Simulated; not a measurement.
# GaH3O2Cl: results and run times by method

GaH3O2Cl (SMILES [OH][Ga]([OH2+])[Cl]) has 7 atoms, and is taken here with a charge of +1 and with spin multiplicity 3, which need not be its ground state. A run at the PBE0/def2-TZVPD level (207 basis functions) took 2.7 min, on 2 threads of an AMD EPYC (Zen 3). Every run below took under five minutes.

Neighbour distances: Ga–Cl 2.07 Å, Ga–O 1.73 to 1.95 Å, O–H 0.97 to 0.98 Å. Single point, computed with an electronic-structure code. Settings: def2-TZVPD (207 functions); unrestricted. PBE0 took 2.7 min on 2 threads of an AMD EPYC (Zen 3). Result: energy −2536.45710 hartree.

Another geometry was used too. Neighbour distances: Ga–Cl 2.06 Å, Ga–O 1.72 to 2.03 Å, O–H 0.96 to 0.97 Å. Single point, run with an electronic-structure code. Settings: def2-SVP (93 functions); unrestricted; no search from other starts. r²SCAN-D4 took 9.6 s on 2 threads of an AMD EPYC (Zen 3). Result: energy −2536.32558 hartree.

The PBE0/def2-TZVPD run was launched with `dft run input.yaml --threads 2 --pin off --max-ram 4350MiB --events-out events.jsonl --progress --plain --runs-dir runs`.

Times are wall-clock times, each measured once on a shared host, where other jobs can slow it. The times of the program are those of a development build of December 2026. Unless noted, its times include a search for a lower state from other starts. Results belong to these settings; their convergence is not shown here.
